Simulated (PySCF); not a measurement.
# C3H13BO3Si2 at 2 levels of theory: results, times and hardware

C3H13BO3Si2 (SMILES CC(C)[SiH2]O[SiH2]B(O)O) has 22 atoms, and is taken here as neutral and with spin multiplicity 1. An NMR calculation at the B3LYP/6-31G* level (160 basis functions) took 28 s in PySCF, on 1 thread of an Arm Neoverse V1.

Neighbour distances include: Si–O 1.61 to 1.65 Å, Si–C 1.91 Å, B–Si 1.97 Å, B–O 1.35 to 1.36 Å. NMR calculations, computed with PySCF 2.14.0 (with in-house routines). Settings: 6-31G* (160 functions); density fitting. Hardware for each run: 1 thread of an Arm Neoverse V1.

| Method | Mean C shielding (ppm) | Mean H shielding (ppm) | HOMO–LUMO gap (eV) | Wall time |
| --- | --- | --- | --- | --- |
| B3LYP | 173.1 | 29.54 | 7.27 | 28 s |
| mPW1PW91 | 177.8 | 29.44 | 7.70 | 29 s |

Times are wall-clock times, each measured once on a host shared with other jobs, which makes it rough. Results belong to these settings; their convergence is not shown here.
